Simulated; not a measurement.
# Timings for C4H7NOSi: r²SCAN, CCSD(T) and more

C4H7NOSi (SMILES N#CC1([SiH3])CCO1) has 14 atoms, and is taken here as neutral and with spin multiplicity 1. A run at the CCSD(T)/def2-SVP level (137 basis functions) took 39 s, on 2 threads of an Arm Neoverse V2. Every run below took under a minute.

Neighbour distances include: Si–C 1.93 Å, C–O 1.44 to 1.45 Å, C–N 1.16 Å, C–C 1.46 to 1.56 Å. Single points, run with an electronic-structure code. Each one ran with 2 threads of an Arm Neoverse V2.

| Method | Basis | Energy (hartree) | Correlation energy (hartree) | Wall time | Notes |
| --- | --- | --- | --- | --- | --- |
| MP2 | def2-TZVPP (326 functions) | −575.03703 | −1.19150 | 15 s | 11 frozen orbitals |
| CCSD(T) | def2-SVP (137 functions) | −574.47666 | −1.06153 | 39 s | 11 frozen orbitals |

No ratio is drawn from the two times, since the runs differ in settings.

Another geometry was used too. Neighbour distances include: Si–C 1.92 Å, C–O 1.43 to 1.45 Å, C–N 1.15 Å, C–C 1.43 to 1.54 Å. Single point, run with an electronic-structure code. Settings: def2-SVP (137 functions); no search from other starts. r²SCAN-D4 took 3.3 s on 2 threads of an Arm Neoverse V2. Result: energy −575.53217 hartree, HOMO–LUMO gap 5.31 eV.

The CCSD(T)/def2-SVP run was launched with `dft run input.yaml --threads 2 --pin off --max-ram 5220MiB --events-out events.jsonl --progress --plain --runs-dir runs`.

Each time is the wall time of a single run on a shared host, where other jobs can slow it. The times of the program are those of a development build of December 2026. Unless noted, its times include a search for a lower state from other starts. The results hold for the settings shown, and need not be converged.
